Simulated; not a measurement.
The cost of calculations on Cu5H4

Cu5H4 has 9 atoms, and is taken here as neutral and with spin multiplicity 2. A run at the RPA@PBE/def2-TZVP level (249 basis functions) took 38 s, on 4 threads of an Arm Neoverse V2, building on an earlier run. Every run below took under a minute.

Neighbour distances: Cu–Cu 2.33 to 2.46 Å, Cu–H 1.52 to 1.65 Å. Single points, computed with an electronic-structure code. Settings: unrestricted; no search from other starts. Each one ran with 4 threads of an Arm Neoverse V2.

Method      Basis                      Energy (hartree)  Correlation energy (hartree)  Wall time  Notes
LDA         def2-TZVP (249 functions)  −8191.24705       –                             6.0 s      started from an earlier run
revPBE-D4   def2-TZVP (249 functions)  −8204.59565       –                             12 s       started from an earlier run
r²SCAN-D4   def2-TZVP (249 functions)  −8204.99676       –                             29 s       started from an earlier run
HF          STO-3G (94 functions)      −8104.57001       –                             43 s
PBE0-D4     def2-TZVP (249 functions)  −8203.80747       –                             22 s       started from an earlier run
r²SCANh-D4  def2-TZVP (249 functions)  −8204.87247       –                             33 s       started from an earlier run
MP2         def2-TZVP (249 functions)  −8199.19406       −2.26001                      20 s       45 frozen orbitals; started from an earlier run
RPA@PBE     def2-TZVP (249 functions)  −8199.52756       −2.89122                      38 s       45 frozen orbitals; started from an earlier run

No ratio to LDA/def2-TZVP is drawn for the higher levels, because of a start from an earlier run. ⟨S²⟩ of the unrestricted determinant reaches 7.24, against 0.75 for a pure spin state.

The RPA@PBE/def2-TZVP run was launched with:
    dft run in.yaml --threads 4 --pin off --events-out ev --progress --plain --max-ram 4787MiB

Times are wall-clock times, each measured once on a host shared with other jobs, which makes it rough. The program was a development build of December 2026, and later builds may differ in speed. Results belong to these settings; their convergence is not shown here.
